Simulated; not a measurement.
# CH3FOSeSi: results and run times by method

CH3FOSeSi (SMILES FC1O[SiH2][Se]1) has 8 atoms, and is taken here as neutral and with spin multiplicity 1. A run at the CCSD(T)/def2-TZVPP level (225 basis functions) needed 2.4 min, on 4 threads of an Arm Neoverse V2. Every run below took under five minutes.

Neighbour distances include: Si–Se 2.26 Å, C–Se 2.02 Å, Si–O 1.68 Å, C–F 1.35 Å. Single points, run with an electronic-structure code. Each one ran with 4 threads of an Arm Neoverse V2.

| Method | Basis | Energy (hartree) | Correlation energy (hartree) | HOMO–LUMO gap (eV) | Dipole (D) | Wall time | Notes |
| --- | --- | --- | --- | --- | --- | --- | --- |
| PBE-D4 | def2-TZVPP (225 functions) | −2905.44398 | – | 4.22 | 1.47 | 2.3 s | also forces |
| r²SCAN-D4 | def2-TZVPP (225 functions) | −2906.03375 | – | 4.70 | 1.56 | 4.6 s | also forces |
| B3LYP-D4 | def2-TZVPP (225 functions) | −2906.23217 | – | 5.79 | 1.69 | 4.2 s | also forces |
| PBE0-D4 | def2-TZVPP (225 functions) | −2905.54802 | – | 6.28 | – | 2.9 s |  |
| ωB97X-V | def2-TZVPP (225 functions) | −2905.83062 | – | 10.69 | – | 7.5 s |  |
| B2PLYP | def2-TZVPP (225 functions) | −2905.53303 | – | – | – | 5.5 s | 17 frozen orbitals |
| MP2 | def2-QZVPP (420 functions) | −2904.29704 | −1.39606 | – | – | 18 s | 17 frozen orbitals |
| CCSD(T) | def2-TZVPP (225 functions) | −2903.92542 | −1.09030 | – | – | 2.4 min | 17 frozen orbitals |

On like hardware and at like settings, r²SCAN-D4/def2-TZVPP took about 2.0 times as long as PBE-D4/def2-TZVPP, and B3LYP-D4/def2-TZVPP about 1.8 times. No ratio to PBE-D4/def2-TZVPP is drawn for the other higher levels, since the runs differ in settings.

The CCSD(T)/def2-TZVPP run was launched with `dft run in.yaml --threads 4 --pin off --events-out ev --progress --plain --max-ram 10444MiB`.

Each time is the wall time of a single run on a host shared with other jobs, which makes it rough. The times of the program are those of a development build of December 2026. Unless noted, its times include a search for a lower state from other starts. The results hold for the settings shown, and need not be converged.
